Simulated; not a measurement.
CH4AlClGa at 2 levels of theory: results, times and hardware

CH4AlClGa has 8 atoms, and is taken here with a charge of +1 and with spin multiplicity 1. A run at the r²SCAN-D4/def2-SVP level (102 basis functions) finished in 1.9 s, on 2 threads of an Arm Neoverse V2.

Neighbour distances include: Ga–Cl 2.72 Å, Ga–C 2.39 Å, Al–Cl 2.17 Å, C–Cl 1.82 Å. Single points, computed with an electronic-structure code. Each run used 2 threads of an Arm Neoverse V2.

Method     Basis                     Energy (hartree)  HOMO–LUMO gap (eV)  Wall time  Notes
r²SCAN-D4  def2-SVP (102 functions)  −2667.10359       4.36                1.9 s      no search from other starts
HF         STO-3G (45 functions)     −2633.93690       –                   1.2 s

No cost ratio is given, since the runs differ in settings.

The r²SCAN-D4/def2-SVP run was launched with:
    dft run input.yaml --threads 2 --pin off --max-ram 4350MiB --events-out events.jsonl --progress --plain --runs-dir runs

Times are wall-clock times, each measured once on a shared host, where other jobs can slow it. The times of the program are those of a development build of December 2026. Unless noted, its times include a search for a lower state from other starts. The results hold for the settings shown, and need not be converged.
